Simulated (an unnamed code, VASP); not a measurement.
# The cost of calculations on BAsTe4

The system is a crystal of composition BAsTe4. A relaxation of cell and atoms at the r²SCAN+rVV10 level (6 atoms, 4×4×4 k mesh) took 1.8 min in the unnamed code, on 2 threads of an AMD EPYC 7R13 (Zen 3).

Starting cell: 6 atoms, space group R3m, edges of 5.620 Å, angles of 78°, 27.87 Å³ per atom. Relaxation of cell and atoms, run with the unnamed code. Further output: fields on a grid. Settings: plane waves to 500 eV with PAW; a 4×4×4 k mesh; no spin polarisation. r²SCAN+rVV10 took 1.8 min on 2 threads of an AMD EPYC 7R13 (Zen 3). Result: relaxed volume 28.82 Å³/atom, no gap.

Another cell: 12 atoms, space group Cc, edges of 5.750, 10.932 and 5.749 Å, angles of 79.1°, 78.7° and 79°, 28.63 Å³ per atom. Single point with forces and stress, computed with VASP 6.6.1. Settings: plane waves to 500 eV with PAW (As, B, Te); a 4×2×4 k mesh; no spin polarisation; PBEsol. Result: no gap, pressure 0.2 GPa, largest force 0.045 eV/Å.

The r²SCAN+rVV10 run was launched with `dft run input.yaml --threads 2 --pin off --max-ram 20275MiB --backend cpu --events-out ev --progress --plain --runs-dir out`.

Times are wall-clock times, each measured once on a host shared with other jobs, which makes it rough. The unnamed code was a development build of December 2026, and later builds may differ in speed. The results hold for the settings shown, and need not be converged.
